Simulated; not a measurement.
# Timings for In8Sb5As3: PBE, HSE06 and more

The system is a periodic cell of composition In8Sb5As3. A run at the HSE06+SOC level (64 atoms, 1×1×1 k mesh) needed 16 min, on one NVIDIA GB300 GPU and 8 threads of an Arm Neoverse V2.

Cell: 64 atoms, space group P1, edges of 12.707 Å, angles of 90°, 32.06 Å³ per atom. Single points with forces, populations and analysis of states, computed with an electronic-structure code. Settings: a 1×1×1 k mesh. Hardware for each run: one NVIDIA GB300 GPU and 8 threads of an Arm Neoverse V2.
- PBE (plane waves to 420 eV with PAW; no spin polarisation): 5.1 s; gap 0.01 eV, largest force 0.155 eV/Å
- r²SCAN (plane waves to 500 eV with PAW; no spin polarisation): 9.1 s; gap 0.01 eV, largest force 0.139 eV/Å
- HSE06+SOC (plane waves to 420 eV with PAW; noncollinear spin): 16 min; largest force 0.176 eV/Å

No ratio to PBE is drawn for r²SCAN or HSE06+SOC, since the runs differ in settings. At one k point in this cell, the results of HSE06+SOC may be off.

The HSE06+SOC run was launched with `dft run in.yaml --threads 8 --pin off --max-ram 118750MiB --runs-dir r --events-out ev --progress --plain --backend cuda --devices 0,`.

Times are wall-clock times, each measured once on a shared host, where other jobs can slow it. Other jobs may have used the GPU too. The times of the program are those of a development build of December 2026. With spin, its times can include a search for a lower state. Gaps are read on the k mesh, which can miss the band edges. Results belong to these settings; their convergence is not shown here.
